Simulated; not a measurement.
# How long does PBE0 take for Zn4Te4?

Zn4Te4 has 8 atoms, and is taken here with a charge of −1 and with spin multiplicity 2. A run at the PBE0-D4/def2-SVP level (228 basis functions) finished in 32 s, on 4 threads of an Arm Neoverse V1, building on an earlier run. Every run below took under a minute.

Neighbour distances: Zn–Te 2.46 to 2.57 Å, Zn–Zn 2.75 to 2.76 Å. Single points, computed with an electronic-structure code. Settings: def2-SVP (228 functions); unrestricted; no search from other starts; core potential; started from an earlier run. Each one ran with 4 threads of an Arm Neoverse V1.

| Method | Energy (hartree) | Wall time |
| --- | --- | --- |
| PBE-D4 | −8187.94688 | 13 s |
| PBE0-D4 | −8188.13370 | 32 s |

No cost ratio is given, because of a start from an earlier run.

The PBE0-D4 run was launched with `dft run in.yaml --threads 4 --pin off --events-out ev --progress --plain --max-ram 6963MiB`.

Each time is the wall time of a single run on a host shared with other jobs, which makes it rough. The times of the program are those of a development build of December 2026. Results belong to these settings; their convergence is not shown here.
